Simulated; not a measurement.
# C3H12NaO3 at 7 levels of theory: results, times and hardware

C3H12NaO3 has 19 atoms, and is taken here with a charge of +1 and with spin multiplicity 1. A run at the B2PLYP/def2-TZVPP level finished in 4.8 s, on 8 threads of an Intel Xeon Platinum 8488C (Sapphire Rapids). Every run below took under ten seconds.

Neighbour distances: Na–O 2.25 Å, C–O 1.43 Å, O–H 0.96 Å, C–H 1.09 Å. Single points, run with an electronic-structure code. Settings: def2-TZVPP. Hardware for each run: 8 threads of an Intel Xeon Platinum 8488C (Sapphire Rapids).

| Method | Energy (hartree) | Wall time | Notes |
| --- | --- | --- | --- |
| LDA | −505.85581 | 1.1 s |  |
| PBE-D4 | −508.97635 | 1.5 s |  |
| r²SCAN-D4 | −509.28416 | 2.4 s |  |
| B3LYP-D4 | −509.55067 | 2.2 s |  |
| PBE0-D4 | −509.01656 | 2.1 s |  |
| ωB97M-V | −509.33453 | 6.0 s |  |
| B2PLYP | −509.17426 | 4.8 s | 7 frozen orbitals |

At the same numerical settings on the same kind of machine, r²SCAN-D4 took about 1.6 times as long as PBE-D4, ωB97M-V about 4.0 times and B2PLYP about 3.2 times.

The B2PLYP run was launched with `dft run input.yaml --threads 8 --pin off --max-ram 22528MiB --backend cpu --events-out ev --progress --plain --runs-dir out`.

Each time is the wall time of a single run on a shared host, where other jobs can slow it. The program was a development build of December 2026, and later builds may differ in speed. Unless noted, its times include a search for a lower state from other starts. The results hold for the settings shown, and need not be converged.
